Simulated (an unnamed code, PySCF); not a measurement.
# How long does PBE0 take for C2H11NSi2?

C2H11NSi2 (SMILES CN[SiH2]C[SiH3]) has 16 atoms, and is taken here as neutral and with spin multiplicity 1. An NMR calculation at the PBE0/pcSseg-1 level (154 basis functions) finished in 12 s in PySCF, on 1 thread of an Arm Neoverse V2.

Neighbour distances include: Si–N 1.73 Å, Si–C 1.88 Å, C–N 1.44 Å, Si–H 1.49 to 1.50 Å. NMR calculations, computed with PySCF 2.14.0 (with in-house routines). Settings: density fitting. Each run used 1 thread of an Arm Neoverse V2.

| Method | Basis | Mean C shielding (ppm) | Mean H shielding (ppm) | HOMO–LUMO gap (eV) | Wall time | Notes |
| --- | --- | --- | --- | --- | --- | --- |
| KT2 | pcSseg-2 (348 functions) | 170.7 | 28.36 | 4.99 | 63 s |  |
| PBE0 | pcSseg-1 (154 functions) | 175.3 | 28.60 | 7.50 | 12 s | continuum solvent, chloroform |

No ratio is drawn from the two times, since the runs differ in settings.

Another geometry was used too. Neighbour distances include: Si–N 1.72 Å, Si–C 1.89 Å, C–N 1.44 Å, Si–H 1.46 to 1.48 Å. Single point, computed with the unnamed code. Settings: def2-SVP (133 functions); no search from other starts; r²SCAN-D4 on 4 threads of an Arm Neoverse V1. Result: energy −716.16036 hartree.

The r²SCAN-D4/def2-SVP run was launched with `dft run input.yaml --threads 4 --pin off --max-ram 7830MiB --events-out events.jsonl --progress --plain --runs-dir runs`.

Each time is the wall time of a single run on a host shared with other jobs, which makes it rough. The unnamed code was a development build of December 2026. The results hold for the settings shown, and need not be converged.
